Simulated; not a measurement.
# The cost of calculations on SnH3O2

SnH3O2 has 6 atoms, and is taken here with a charge of −1 and with spin multiplicity 1. A run at the CCSD(T)/def2-TZVPPD level (187 basis functions) needed 2.0 min, on 2 threads of an Arm Neoverse V2.

Neighbour distances: Sn–O 2.20 Å, O–O 1.47 Å, Sn–H 1.78 Å, O–H 0.96 Å. Single points, run with an electronic-structure code. Settings: def2-TZVPPD (187 functions); core potential. Each one ran with 2 threads of an Arm Neoverse V2.
- PBE-D4: 2.2 s; energy −366.38329 hartree
- r²SCAN-D4: 4.7 s; energy −366.53932 hartree
- B3LYP-D4: 3.5 s; energy −366.62353 hartree
- PBE0-D4: 3.1 s; energy −366.37605 hartree, HOMO–LUMO gap 3.78 eV
- ωB97M-V: 12 s; energy −366.43509 hartree
- CCSD(T) (6 frozen orbitals): 2.0 min; energy −365.63676 hartree, correlation energy −0.86955 hartree

On like hardware and at like settings, r²SCAN-D4 took about 2.1 times as long as PBE-D4, ωB97M-V about 5.5 times and CCSD(T) about 54 times.

The CCSD(T) run was launched with `dft run in.yaml --threads 2 --pin off --events-out ev --progress --plain --max-ram 4352MiB`.

Each time is the wall time of a single run on a host shared with other jobs, which makes it rough. The program was a development build of December 2026, and later builds may differ in speed. Unless noted, its times include a search for a lower state from other starts. The results hold for the settings shown, and need not be converged.
